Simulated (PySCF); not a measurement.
# C5H9NO at 2 levels of theory: results, times and hardware

C5H9NO (SMILES CN=CCCC=O) has 16 atoms, and is taken here as neutral and with spin multiplicity 1. A run at the M06-2X/ma-def2-SVP level (171 basis functions) took 43 s in PySCF, on 1 thread of an Intel Xeon at 2.7 GHz. Every run below took under a minute.

Neighbour distances: C–O 1.20 Å, C–N 1.27 to 1.43 Å, C–C 1.50 to 1.53 Å, C–H 1.10 to 1.12 Å. Single points, run with PySCF 2.14.0 (with in-house routines). Settings: density fitting. Hardware for each run: 1 thread of an Intel Xeon at 2.7 GHz.
- r²SCAN-D3(BJ) (pcseg-1, 143 functions): 31 s; energy −325.62557 hartree, HOMO–LUMO gap 4.16 eV, dipole 2.37 D
- M06-2X (ma-def2-SVP, 171 functions): 43 s; energy −325.49527 hartree, HOMO–LUMO gap 8.53 eV, dipole 2.54 D

No cost ratio is given, since the runs differ in settings.

Each time is the wall time of a single run on a host shared with other jobs, which makes it rough. The results hold for the settings shown, and need not be converged.
